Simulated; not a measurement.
# Cu2H2 at 11 levels of theory: results, times and hardware

Cu2H2 has 4 atoms, and is taken here as neutral and with spin multiplicity 5, which need not be its ground state. A run at the CCSD(T)/def2-TZVPP level (156 basis functions) finished in 92 s, on 4 threads of an Arm Neoverse V1, building on an earlier run.

Neighbour distances: Cu–Cu 2.57 Å, Cu–H 1.55 to 1.81 Å. Single points, computed with an electronic-structure code. Settings: unrestricted; no search from other starts. Each one ran with 4 threads of an Arm Neoverse V1.

| Method | Basis | Energy (hartree) | Correlation energy (hartree) | Wall time | Notes |
| --- | --- | --- | --- | --- | --- |
| BLYP-D4 | def2-TZVP (102 functions) | −3282.21833 | – | 2.4 s | started from an earlier run |
| PBE-D4 | def2-TZVP (102 functions) | −3281.53532 | – | 1.9 s | started from an earlier run |
| r²SCAN-D4 | def2-TZVP (102 functions) | −3282.00532 | – | 4.9 s | started from an earlier run |
| HF | def2-TZVP (102 functions) | −3278.91025 | – | 1.7 s | started from an earlier run |
| B3LYP-D4 | 6-31G (58 functions) | −3281.50354 | – | 3.3 s |  |
| r²SCAN0-D4 | def2-TZVP (102 functions) | −3281.89906 | – | 7.5 s | started from an earlier run |
| r²SCANh-D4 | def2-TZVP (102 functions) | −3281.95969 | – | 5.5 s | started from an earlier run |
| PBE-QIDH | def2-TZVP (102 functions) | −3280.92835 | – | 5.0 s | 18 frozen orbitals; started from an earlier run |
| MP2 | def2-TZVP (102 functions) | −3279.58579 | −0.67554 | 1.9 s | 18 frozen orbitals; started from an earlier run |
| RPA@PBE | def2-TZVP (102 functions) | −3279.84030 | −1.15075 | 2.8 s | 18 frozen orbitals; started from an earlier run |
| CCSD(T) | def2-TZVPP (156 functions) | −3279.75439 | −0.83371 | 92 s | 18 frozen orbitals; started from an earlier run |

No ratio to PBE-D4/def2-TZVP is drawn for the higher levels, because of different settings or a start from an earlier run. The T1 diagnostic reaches 0.077, so coupled cluster is less dependable here than usual.

The CCSD(T)/def2-TZVPP run was launched with `dft run in.yaml --threads 4 --pin off --events-out ev --progress --plain --max-ram 3916MiB`.

Each time is the wall time of a single run on a shared host, where other jobs can slow it. The times of the program are those of a development build of December 2026. The results hold for the settings shown, and need not be converged.
